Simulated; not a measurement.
What HF and r²SCAN cost for C3H9InO2

C3H9InO2 has 15 atoms, and is taken here as neutral and with spin multiplicity 1. A run at the r²SCAN-D4/def2-SVP level (141 basis functions) finished in 4.5 s, on 2 threads of an Arm Neoverse V2. Every run below took under ten seconds.

Neighbour distances include: In–O 2.03 to 2.38 Å, In–C 2.70 Å, C–O 1.35 to 1.47 Å, C–C 1.53 Å. Single points, run with an electronic-structure code. Each run used 2 threads of an Arm Neoverse V2.

Method     Basis                     Energy (hartree)  HOMO–LUMO gap (eV)  Wall time  Notes
r²SCAN-D4  def2-SVP (141 functions)  −460.03355        4.53                4.5 s      no search from other starts; core potential
HF         STO-3G (61 functions)     −5948.06821       –                   0.72 s

No ratio is drawn from the two times, since the runs differ in settings.

The r²SCAN-D4/def2-SVP run was launched with:
    dft run input.yaml --threads 2 --pin off --max-ram 6090MiB --events-out events.jsonl --progress --plain --runs-dir runs

Each time is the wall time of a single run on a shared host, where other jobs can slow it. The times of the program are those of a development build of December 2026. Unless noted, its times include a search for a lower state from other starts. The results hold for the settings shown, and need not be converged.
